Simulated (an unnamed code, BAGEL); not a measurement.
What HF and CCSD(T) cost for C3H4N2

C3H4N2 (SMILES C1=NC=NC1) has 9 atoms, and is taken here as neutral and with spin multiplicity 1. A run at the CCSD(T)/def2-SVP level (90 basis functions) took 2.7 s in the unnamed code, on 4 threads of an Arm Neoverse V1.

Neighbour distances: C–N 1.28 to 1.45 Å, C–C 1.50 Å, C–H 1.09 to 1.11 Å. Single points, run with the unnamed code. Each one ran with 4 threads of an Arm Neoverse V1.

Method   Basis                       Energy (hartree)  Correlation energy (hartree)  Wall time  Notes
MP2      def2-TZVPP (211 functions)  −225.74908        −0.86891                      2.1 s      5 frozen orbitals
CCSD(T)  def2-SVP (90 functions)     −225.39540        −0.77389                      2.7 s      5 frozen orbitals

No cost ratio is given, since the runs differ in settings.

Another geometry was used too. Neighbour distances: C–N 1.27 to 1.44 Å, C–C 1.50 Å, C–H 1.07 to 1.09 Å. Single points, computed with BAGEL 1.2.2. Settings: def2-SVP (90 functions); density fitting with qzvpp-jkfit. Hardware for each run: 1 thread of an Arm Neoverse N1.

Method  Energy (hartree)  HOMO–LUMO gap (eV)  Dipole (D)  Wall time
HF      −224.62269        13.35               2.25        2.0 s
B3LYP   −226.02023        5.78                2.04        13 s

No ratio is drawn from the two times, because of a very short run.

The CCSD(T)/def2-SVP run was launched with:
    dft run input.yaml --threads 4 --pin off --max-ram 8700MiB --events-out events.jsonl --progress --plain --runs-dir runs

Times are wall-clock times, each measured once on a host shared with other jobs, which makes it rough. The unnamed code was a development build of December 2026, and later builds may differ in speed. Unless noted, its times include a search for a lower state from other starts. The results hold for the settings shown, and need not be converged.
